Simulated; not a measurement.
# What PBE and CCSD(T) cost for CBP

CBP has 3 atoms, and is taken here as neutral and with spin multiplicity 3, which need not be its ground state. A run at the CCSD(T)/def2-QZVPP level (184 basis functions) needed 24 s, on 4 threads of an Arm Neoverse V2.

Neighbour distances: C–P 1.69 Å, B–P 1.78 Å, B–C 1.40 Å. Single points, computed with an electronic-structure code. Settings: unrestricted.

| Method | Basis | Energy (hartree) | Correlation energy (hartree) | Wall time | Hardware | Notes |
| --- | --- | --- | --- | --- | --- | --- |
| BLYP | def2-QZVPP (184 functions) | −404.13896 | – | 9.0 s | 1 thread, Arm Neoverse V2 |  |
| PBE | def2-QZVPP (184 functions) | −403.91228 | – | 7.5 s | 1 thread, Arm Neoverse V2 |  |
| B97M-V | def2-QZVPP (184 functions) | −404.08157 | – | 23 s | 1 thread, Arm Neoverse V2 |  |
| r²SCAN | def2-QZVPP (184 functions) | −404.09378 | – | 9.5 s | 1 thread, Arm Neoverse V2 |  |
| HF | def2-QZVPP (184 functions) | −403.15853 | – | 13 s | 1 thread, Arm Neoverse V2 |  |
| B3LYP | def2-QZVPP (184 functions) | −404.17211 | – | 6.5 s | 1 thread, Arm Neoverse V2 |  |
| PBE0 | def2-QZVPP (184 functions) | −403.94097 | – | 5.5 s | 1 thread, Arm Neoverse V2 |  |
| ωB97M-V | def2-QZVPP (184 functions) | −404.10681 | – | 16 s | 1 thread, Arm Neoverse V2 |  |
| B2PLYP | def2-QZVPP (184 functions) | −403.97782 | – | 9.5 s | 1 thread, Arm Neoverse V2 | 7 frozen orbitals |
| CCSD(T) | def2-TZVPP (104 functions) | −403.52230 | −0.37572 | 5.5 s | 1 × NVIDIA H100 + 2 threads, AMD EPYC 7R13 (Zen 3) | 7 frozen orbitals |
| CCSD(T) | def2-QZVPP (184 functions) | −403.55548 | −0.39695 | 24 s | 4 threads, Arm Neoverse V2 | 7 frozen orbitals |

No ratio to PBE/def2-QZVPP is drawn for the higher levels, because of different hardware or settings or searches for a lower state. A busy host probably lengthened the run of CCSD(T)/def2-TZVPP.

The CCSD(T)/def2-QZVPP run was launched with `dft run in.yaml --threads 4 --pin off --events-out ev --progress --plain --max-ram 9574MiB`.

Each time is the wall time of a single run on a shared host, where other jobs can slow it. Other jobs may have used the GPU too. The program was a development build of December 2026, and later builds may differ in speed. Unless noted, its times include a search for a lower state from other starts. The results hold for the settings shown, and need not be converged.
